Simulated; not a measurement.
# What PBE and CCSD(T) cost for SbH5Te

SbH5Te (SMILES [SbH3].[TeH2]) has 7 atoms, and is taken here as neutral and with spin multiplicity 1. A run at the CCSD(T)/def2-TZVPPD level (200 basis functions) finished in 25 s, on 4 threads of an AMD EPYC 9R45 (Zen 5).

Neighbour distances: Te–H 1.65 to 1.66 Å, Sb–H 1.71 Å. No bond of normal length joins H2Te and SbH3, which come within 3.87 Å. Single points, run with an electronic-structure code. Settings: core potential. Each run used 4 threads of an AMD EPYC 9R45 (Zen 5).

| Method | Basis | Energy (hartree) | Correlation energy (hartree) | HOMO–LUMO gap (eV) | Wall time | Notes |
| --- | --- | --- | --- | --- | --- | --- |
| BLYP-D4 | def2-TZVPPD (200 functions) | −511.13891 | – | – | 0.60 s |  |
| PBE-D4 | def2-TZVPPD (200 functions) | −511.22126 | – | – | 0.50 s |  |
| B97M-V | def2-TZVPPD (200 functions) | −511.23558 | – | – | 1.8 s |  |
| r²SCAN-D4 | def2-TZVPPD (200 functions) | −511.43602 | – | – | 0.95 s |  |
| B3LYP-D4 | def2-TZVPPD (200 functions) | −511.43223 | – | – | 0.70 s |  |
| PBE0-D4 | def2-TZVPPD (200 functions) | −511.25513 | – | 5.77 | 0.70 s |  |
| ωB97M-V | def2-TZVPPD (200 functions) | −511.15045 | – | – | 2.1 s |  |
| B2PLYP | def2-TZVPPD (200 functions) | −510.84756 | – | – | 1.4 s | 8 frozen orbitals |
| MP2 | def2-QZVPPD (344 functions) | −510.38791 | −1.25146 | – | 2.8 s | 8 frozen orbitals |
| CCSD(T) | def2-TZVPPD (200 functions) | −510.00597 | −0.87333 | – | 25 s | 8 frozen orbitals |

On like hardware and at like settings, ωB97M-V/def2-TZVPPD took about 1.2 times as long as B97M-V/def2-TZVPPD, B2PLYP/def2-TZVPPD about 0.81 times and CCSD(T)/def2-TZVPPD about 14 times. A ratio under one can come from fewer iterations or a quieter host. No ratio to B97M-V/def2-TZVPPD is drawn for B3LYP-D4/def2-TZVPPD, PBE0-D4/def2-TZVPPD or MP2/def2-QZVPPD, because of different settings or a very short run.

The CCSD(T)/def2-TZVPPD run was launched with `dft run in.yaml --threads 4 --pin off --events-out ev --progress --plain --max-ram 9574MiB`.

Times are wall-clock times, each measured once on a shared host, where other jobs can slow it. The program was a development build of December 2026, and later builds may differ in speed. Unless noted, its times include a search for a lower state from other starts. The results hold for the settings shown, and need not be converged.
